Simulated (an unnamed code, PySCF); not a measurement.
# Timings for C5H8OS: r²SCAN, CCSD(T) and more

C5H8OS (SMILES CC(=S)C1CCO1) has 15 atoms, and is taken here as neutral and with spin multiplicity 1. A run at the CCSD(T)/def2-SVP level (142 basis functions) finished in 56 s in the unnamed code, on 2 threads of an Arm Neoverse V2.

Neighbour distances: C–S 1.63 Å, C–O 1.44 Å, C–C 1.49 to 1.54 Å, C–H 1.10 to 1.11 Å. Single points, computed with the unnamed code. Hardware for each run: 2 threads of an Arm Neoverse V2.

| Method | Basis | Energy (hartree) | Correlation energy (hartree) | Wall time | Notes |
| --- | --- | --- | --- | --- | --- |
| MP2 | def2-TZVPP (340 functions) | −667.67932 | −1.23653 | 20 s | 11 frozen orbitals |
| CCSD(T) | def2-SVP (142 functions) | −667.09949 | −1.09829 | 56 s | 11 frozen orbitals |

No cost ratio is given, since the runs differ in settings.

Another geometry was used too. Neighbour distances: C–S 1.62 Å, C–O 1.43 Å, C–C 1.48 to 1.54 Å, C–H 1.09 to 1.10 Å. TDDFT calculation with polarisability, computed with PySCF 2.14.0 (with in-house routines). Settings: def2-SVPD (214 functions); density fitting; PBE0 (6 singlets and 2 triplets). Result: lowest singlet excitation 2.58 eV, HOMO–LUMO gap 4.33 eV.

Neighbour distances: C–S 1.62 Å, C–O 1.43 Å, C–C 1.48 to 1.54 Å, C–H 1.09 to 1.10 Å. Single point, computed with the unnamed code. Settings: def2-SVP (142 functions); no search from other starts. r²SCAN-D4 took 3.6 s on 2 threads of an Arm Neoverse V2. Result: energy −668.19837 hartree, HOMO–LUMO gap 2.53 eV.

The CCSD(T)/def2-SVP run was launched with `dft run input.yaml --threads 2 --pin off --max-ram 5220MiB --events-out events.jsonl --progress --plain --runs-dir runs`.

Times are wall-clock times, each measured once on a shared host, where other jobs can slow it. The times of the unnamed code are those of a development build of December 2026. Unless noted, its times include a search for a lower state from other starts. Results belong to these settings; their convergence is not shown here.
